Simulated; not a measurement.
# How long does RPA@PBE take for Cd3S4?

Cd3S4 has 7 atoms, and is taken here with a charge of −1 and with spin multiplicity 2. A run at the RPA@PBE/def2-TZVPD level (304 basis functions) finished in 16 s, on 4 threads of an Intel Xeon 6975P-C (Granite Rapids), building on an earlier run. Every run below took under a minute.

Neighbour distances: Cd–Cd 2.88 Å, Cd–S 2.73 to 2.75 Å, S–S 2.04 to 2.23 Å. No bond of normal length joins Cd2S4 and Cd, which come within 3.11 Å. Single points, run with an electronic-structure code. Settings: def2-TZVPD (304 functions); unrestricted; no search from other starts; core potential; started from an earlier run. Hardware for each run: 4 threads of an Intel Xeon 6975P-C (Granite Rapids).

| Method | Energy (hartree) | Correlation energy (hartree) | Wall time | Notes |
| --- | --- | --- | --- | --- |
| PBE-D4 | −2095.67565 | – | 6.5 s | also forces |
| r²SCAN-D4 | −2096.37507 | – | 15 s |  |
| BHLYP-D4 | −2096.02504 | – | 14 s |  |
| LC-ωPBE | −2095.82754 | – | 11 s |  |
| PBE0-D4 | −2095.74030 | – | 14 s |  |
| MP2 | −2093.10086 | −2.21708 | 20 s | 20 frozen orbitals |
| RPA@PBE | −2093.87805 | −3.14263 | 16 s | 20 frozen orbitals |

No ratio to PBE-D4 is drawn for the higher levels, since the runs differ in settings. ⟨S²⟩ of the unrestricted determinant reaches 0.91, against 0.75 for a pure spin state.

The RPA@PBE run was launched with `dft run in.yaml --threads 4 --pin off --events-out ev --progress --plain --max-ram 4787MiB`.

Times are wall-clock times, each measured once on a host shared with other jobs, which makes it rough. The program was a development build of December 2026, and later builds may differ in speed. The results hold for the settings shown, and need not be converged.
